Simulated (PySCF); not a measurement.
# The cost of calculations on C6H8BNO3

C6H8BNO3 (SMILES CC(=O)c1cc[nH]c1B(O)O) has 19 atoms, and is taken here as neutral and with spin multiplicity 1. A run at the PBE0/def2-SVP level (194 basis functions) finished in 14 s in PySCF, on 1 thread of an Intel Xeon 6975P-C (Granite Rapids). Every run below took under a minute.

Neighbour distances include: C–O 1.22 Å, C–N 1.35 to 1.36 Å, B–O 1.34 to 1.36 Å, C–C 1.36 to 1.51 Å. NMR calculation, run with PySCF 2.14.0 (with in-house routines). Settings: 6-31G* (170 functions); density fitting. mPW1PW91 took 21 s on 1 thread of an Intel Xeon 6975P-C (Granite Rapids). Result: mean C shielding 80.9 ppm, mean H shielding 27.24 ppm, HOMO–LUMO gap 5.39 eV.

The geometry is the same as above. Single point, run with PySCF 2.14.0 (with in-house routines). Settings: def2-SVP (194 functions); density fitting. PBE0 took 14 s on 1 thread of an Intel Xeon 6975P-C (Granite Rapids). Result: energy −537.87651 hartree, HOMO–LUMO gap 5.42 eV, dipole 3.43 D.

Each time is the wall time of a single run on a host shared with other jobs, which makes it rough. The results hold for the settings shown, and need not be converged.
